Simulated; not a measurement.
# What r²SCAN and CCSD(T) cost for C5H7N3S

C5H7N3S (SMILES CSc1n[nH]cc1C=N) has 16 atoms, and is taken here as neutral and with spin multiplicity 1. A run at the CCSD(T)/def2-SVP level (165 basis functions) finished in 84 s, on 4 threads of an Arm Neoverse V1. Every run below took under five minutes.

Neighbour distances include: C–S 1.76 to 1.82 Å, N–N 1.36 Å, C–N 1.29 to 1.35 Å, C–C 1.40 to 1.46 Å. Single points, computed with an electronic-structure code. Each one ran with 4 threads of an Arm Neoverse V1.

| Method | Basis | Energy (hartree) | Correlation energy (hartree) | Wall time | Notes |
| --- | --- | --- | --- | --- | --- |
| MP2 | def2-TZVPP (388 functions) | −755.97328 | −1.58765 | 18 s | 13 frozen orbitals |
| CCSD(T) | def2-SVP (165 functions) | −755.24081 | −1.39822 | 84 s | 13 frozen orbitals |

No ratio is drawn from the two times, since the runs differ in settings.

Another geometry was used too. Neighbour distances include: C–S 1.74 to 1.81 Å, N–N 1.34 Å, C–N 1.26 to 1.34 Å, C–C 1.39 to 1.45 Å. Single point, run with an electronic-structure code. Settings: def2-SVP (165 functions); no search from other starts. r²SCAN-D4 took 3.0 s on 4 threads of an Arm Neoverse V1. Result: energy −756.53998 hartree.

The CCSD(T)/def2-SVP run was launched with `dft run input.yaml --threads 4 --pin off --max-ram 7830MiB --events-out events.jsonl --progress --plain --runs-dir runs`.

Each time is the wall time of a single run on a shared host, where other jobs can slow it. The times of the program are those of a development build of December 2026. Unless noted, its times include a search for a lower state from other starts. The results hold for the settings shown, and need not be converged.
